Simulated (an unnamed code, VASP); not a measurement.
# What PBE and r²SCAN cost for Rb2AgSbCl6

The system is a crystal of composition Rb2AgSbCl6. A run at the r²SCAN level (10 atoms, 4×4×4 k mesh) took 27 s in the unnamed code, on 1 thread of an Arm Neoverse V1.

Cell: 10 atoms, space group Fm-3m, edges of 7.608 Å, angles of 60°, 31.14 Å³ per atom. Single points with forces and stress, run with the unnamed code. Settings: a 4×4×4 k mesh; no spin polarisation.

| Method | Basis | Gap (eV) | Pressure (GPa) | Largest force (eV/Å) | Wall time | Hardware | Notes |
| --- | --- | --- | --- | --- | --- | --- | --- |
| LDA | PAW, 420 eV | 1.18 | −3.2 | 0.095 | 49 s | 2 threads, Arm Neoverse N1 | also Bader charges and fields on a grid |
| PBE | PAW, 420 eV | 1.35 | 0.0 | 0.042 | 51 s | 2 threads, Arm Neoverse N1 | also Bader charges and fields on a grid |
| r²SCAN | PAW, 500 eV | 1.68 | −1.0 | 0.007 | 27 s | 1 thread, Arm Neoverse V1 |  |

No ratio to PBE is drawn for r²SCAN, since the runs differ in hardware and settings.

The starting cell is the same as above. Relaxation of cell and atoms, computed with VASP 6.6.1. Settings: plane waves to 550 eV with PAW (Ag, Cl, Rb_sv, Sb); a 6×6×6 k mesh; no spin polarisation. r²SCAN result: relaxed volume 29.91 Å³/atom, gap 1.57 eV.

r²SCAN includes a first relaxation with PBE.

The r²SCAN (unnamed code) run was launched with `dft run input.yaml --threads 1 --pin off --max-ram 2560MiB --backend cpu --events-out ev --progress --plain --runs-dir out`.

Times are wall-clock times, each measured once on a host shared with other jobs, which makes it rough. The times of the unnamed code are those of a development build of December 2026. Gaps are read on the k mesh, which can miss the band edges. The results hold for the settings shown, and need not be converged.
